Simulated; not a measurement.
How long does CCSD(T) take for C5H2ClF3O?

C5H2ClF3O (SMILES FC(F)(F)c1coc(Cl)c1) has 12 atoms, and is taken here as neutral and with spin multiplicity 1. A run at the CCSD(T)/def2-SVP level (154 basis functions) took 3.0 min, on 2 threads of an Intel Xeon at 2.5 GHz (Skylake/Cascade Lake). Every run below took under five minutes.

Neighbour distances include: C–Cl 1.71 Å, C–F 1.34 to 1.35 Å, C–O 1.35 to 1.36 Å, C–C 1.37 to 1.49 Å. Single points, run with an electronic-structure code. Each run used 2 threads of an Intel Xeon at 2.5 GHz (Skylake/Cascade Lake).

Method   Basis                       Energy (hartree)  Correlation energy (hartree)  Wall time  Notes
MP2      def2-TZVPP (349 functions)  −1025.33918       −1.93631                      57 s       14 frozen orbitals
CCSD(T)  def2-SVP (154 functions)    −1024.15572       −1.58942                      3.0 min    14 frozen orbitals

No cost ratio is given, since the runs differ in settings.

Another geometry was used too. Neighbour distances include: C–Cl 1.69 Å, C–F 1.34 to 1.35 Å, C–O 1.34 Å, C–C 1.36 to 1.49 Å. Single point, run with an electronic-structure code. Settings: def2-SVP (154 functions); no search from other starts. r²SCAN-D4 took 6.3 s on 2 threads of an Intel Xeon at 2.5 GHz (Skylake/Cascade Lake). Result: energy −1025.80403 hartree, HOMO–LUMO gap 4.85 eV.

The CCSD(T)/def2-SVP run was launched with:
    dft run input.yaml --threads 2 --pin off --max-ram 5220MiB --events-out events.jsonl --progress --plain --runs-dir runs

Each time is the wall time of a single run on a shared host, where other jobs can slow it. The times of the program are those of a development build of December 2026. Unless noted, its times include a search for a lower state from other starts. Results belong to these settings; their convergence is not shown here.
